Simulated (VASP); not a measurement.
# The cost of calculations on Ca8O6

The system is a supercell of composition Ca8O6 with a charge of +2 per cell. A run at the r²SCAN level (14 atoms, 2×2×2 shifted k mesh) took 18 min in VASP, with 1 MPI rank on an AMD EPYC 9R45 (Zen 5).

Cell: 14 atoms, edges of 6.742 Å, angles of 60°, 15.48 Å³ per atom. Single points with forces and stress, run with VASP 6.6.1. Settings: plane waves to 520 eV with PAW (Ca_sv, O); no spin polarisation.

| Method | k mesh | Largest force (eV/Å) | Wall time | Hardware | Notes |
| --- | --- | --- | --- | --- | --- |
| PBEsol | 3×3×3 | 2.171 | 4.9 min | 1 MPI rank, AMD EPYC 7R13 (Zen 3) | also fields on a grid |
| r²SCAN | 2×2×2 shifted | 2.452 | 18 min | 1 MPI rank, AMD EPYC 9R45 (Zen 5) |  |

No ratio is drawn from the two times, since the runs differ in hardware and settings. The forces show that the atoms are well away from equilibrium. The time of r²SCAN includes a first step with PBE, which took 3.9 min.

Each step of the r²SCAN run was launched with `mpirun -np 1 vasp_std > vasp.out`.

Times are wall-clock times, each measured once on a shared host, where other jobs can slow it. The results hold for the settings shown, and need not be converged.
